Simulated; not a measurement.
# The cost of calculations on CH3BSn

CH3BSn has 6 atoms, and is taken here as neutral and with spin multiplicity 1. A run at the CCSD(T)/def2-TZVPP level (154 basis functions) took 29 s, on 2 threads of an Arm Neoverse V2. Every run below took under a minute.

Neighbour distances: Sn–C 1.92 Å, B–C 1.34 Å, Sn–H 1.70 Å, B–H 1.17 Å. Single points, computed with an electronic-structure code. Settings: def2-TZVPP (154 functions); core potential. Hardware for each run: 2 threads of an Arm Neoverse V2.

| Method | Energy (hartree) | Correlation energy (hartree) | HOMO–LUMO gap (eV) | Wall time | Notes |
| --- | --- | --- | --- | --- | --- |
| PBE-D4 | −278.84792 | – | – | 1.3 s |  |
| r²SCAN-D4 | −278.98079 | – | – | 3.2 s |  |
| B3LYP-D4 | −279.03352 | – | – | 1.9 s |  |
| PBE0-D4 | −278.86143 | – | 3.49 | 1.8 s |  |
| ωB97M-V | −278.85714 | – | – | 6.5 s |  |
| CCSD(T) | −278.14308 | −0.61508 | – | 29 s | 6 frozen orbitals |

With matching settings and hardware, r²SCAN-D4 took about 2.5 times as long as PBE-D4, ωB97M-V about 5.0 times and CCSD(T) about 22 times.

The CCSD(T) run was launched with `dft run in.yaml --threads 2 --pin off --events-out ev --progress --plain --max-ram 4352MiB`.

Each time is the wall time of a single run on a host shared with other jobs, which makes it rough. The program was a development build of December 2026, and later builds may differ in speed. Unless noted, its times include a search for a lower state from other starts. The results hold for the settings shown, and need not be converged.
